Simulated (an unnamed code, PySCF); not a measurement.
The cost of calculations on C3H9PSi

C3H9PSi (SMILES C=CP(C)[SiH3]) has 14 atoms, and is taken here as neutral and with spin multiplicity 1.

Neighbour distances include: Si–P 2.24 Å, C–P 1.80 to 1.85 Å, C–C 1.33 Å, Si–H 1.46 to 1.47 Å. Single points, computed with the unnamed code. Each run used 2 threads of an Intel Xeon at 2.7 GHz.

Method     Basis                     Energy (hartree)  Wall time  Notes
r²SCAN-D4  def2-SVP (123 functions)  −750.13673        3.0 s      no search from other starts
HF         STO-3G (42 functions)     −739.95203        0.59 s

No ratio is drawn from the two times, since the runs differ in settings.

Another geometry was used too. Neighbour distances include: Si–P 2.30 Å, C–P 1.82 Å, C–C 1.31 Å, Si–H 1.39 to 1.55 Å. TDDFT calculation with polarisability and fields on a grid, computed with PySCF 2.14.0 (with in-house routines). Settings: def2-SVPD (180 functions); density fitting; B3LYP (5 singlets and 2 triplets). Result: lowest singlet excitation 5.26 eV, HOMO–LUMO gap 5.81 eV.

The r²SCAN-D4/def2-SVP run was launched with:
    dft run input.yaml --threads 2 --pin off --max-ram 4350MiB --events-out events.jsonl --progress --plain --runs-dir runs

Each time is the wall time of a single run on a host shared with other jobs, which makes it rough. The unnamed code was a development build of December 2026, and later builds may differ in speed. Unless noted, its times include a search for a lower state from other starts. The results hold for the settings shown, and need not be converged.
